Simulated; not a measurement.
C5H7NSi: results and run times by method

C5H7NSi (SMILES C=C([SiH3])C=CC#N) has 14 atoms, and is taken here as neutral and with spin multiplicity 1. A run at the CCSD(T)/def2-SVP level (137 basis functions) needed 25 s, on 2 threads of an Intel Xeon Platinum 8488C (Sapphire Rapids). Every run below took under a minute.

Neighbour distances include: Si–C 1.90 Å, C–N 1.16 Å, C–C 1.35 to 1.46 Å, Si–H 1.49 Å. Single points, computed with an electronic-structure code. Each run used 2 threads of an Intel Xeon Platinum 8488C (Sapphire Rapids).

Method   Basis                       Energy (hartree)  Correlation energy (hartree)  Wall time  Notes
MP2      def2-TZVPP (326 functions)  −537.94699        −1.09700                      14 s       11 frozen orbitals
CCSD(T)  def2-SVP (137 functions)    −537.47215        −1.00253                      25 s       11 frozen orbitals

No cost ratio is given, since the runs differ in settings.

Another geometry was used too. Neighbour distances include: Si–C 1.90 Å, C–N 1.15 Å, C–C 1.34 to 1.45 Å, Si–H 1.46 to 1.47 Å. Single point, computed with an electronic-structure code. Settings: def2-SVP (137 functions); no search from other starts. r²SCAN-D4 took 2.4 s on 2 threads of an Intel Xeon Platinum 8488C (Sapphire Rapids). Result: energy −538.46974 hartree, HOMO–LUMO gap 3.75 eV.

The CCSD(T)/def2-SVP run was launched with:
    dft run input.yaml --threads 2 --pin off --max-ram 5220MiB --events-out events.jsonl --progress --plain --runs-dir runs

Times are wall-clock times, each measured once on a host shared with other jobs, which makes it rough. The times of the program are those of a development build of December 2026. Unless noted, its times include a search for a lower state from other starts. The results hold for the settings shown, and need not be converged.
